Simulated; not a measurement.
# The cost of calculations on WH7

WH7 has 8 atoms, and is taken here as neutral and with spin multiplicity 2. A geometry optimisation at the PBE0-D4/def2-SVP level (67 basis functions) took 2.0 min, on 1 thread of an Arm Neoverse V2. Every run below took under five minutes.

Neighbour distances at the start: W–H 1.67 to 1.84 Å. No bond of normal length joins WH6 and H, which come within 1.86 Å. Geometry optimisation, run with an electronic-structure code. Settings: def2-SVP (67 functions); unrestricted; core potential. PBE0-D4 took 2.0 min on 1 thread of an Arm Neoverse V2. Result: energy −71.11258 hartree, dipole 1.19 D.

Neighbour distances at the start: W–H 1.68 to 1.84 Å. No bond of normal length joins WH6 and H, which come within 1.85 Å. Geometry optimisation, run with an electronic-structure code. Settings: def2-SVP (67 functions); unrestricted; core potential. r²SCAN took 19 s on 2 threads of an AMD EPYC 9B45 (Zen 5). Result: energy −71.14463 hartree, dipole 1.30 D.

The PBE0-D4 run was launched with `dft run input.yaml --threads 1 --pin off --max-ram 2048MiB --backend cpu --events-out ev --progress --plain --runs-dir out`.

Times are wall-clock times, each measured once on a host shared with other jobs, which makes it rough. The times of the program are those of a development build of December 2026. Unless noted, its times include a search for a lower state from other starts. The results hold for the settings shown, and need not be converged.
